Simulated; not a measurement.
# C2H3BSi: results and run times by method

C2H3BSi (SMILES BC1=[Si]=C1) has 7 atoms, and is taken here as neutral and with spin multiplicity 1. A run at the r²SCAN-D4/def2-SVP level (75 basis functions) finished in 1.5 s, on 1 thread of an AMD EPYC 7R43 (Zen 3).

Neighbour distances include: Si–C 1.85 to 1.99 Å, C–C 1.34 Å, B–C 1.46 Å, C–H 1.08 Å. Single points, run with an electronic-structure code. Each one ran with 1 thread of an AMD EPYC 7R43 (Zen 3).

| Method | Basis | Energy (hartree) | Wall time | Notes |
| --- | --- | --- | --- | --- |
| r²SCAN-D4 | def2-SVP (75 functions) | −391.99984 | 1.5 s | no search from other starts |
| HF | STO-3G (27 functions) | −386.40673 | 0.18 s |  |

No ratio is drawn from the two times, since the runs differ in settings.

The r²SCAN-D4/def2-SVP run was launched with `dft run input.yaml --threads 1 --pin off --max-ram 2610MiB --events-out events.jsonl --progress --plain --runs-dir runs`.

Times are wall-clock times, each measured once on a host shared with other jobs, which makes it rough. The times of the program are those of a development build of December 2026. Unless noted, its times include a search for a lower state from other starts. The results hold for the settings shown, and need not be converged.
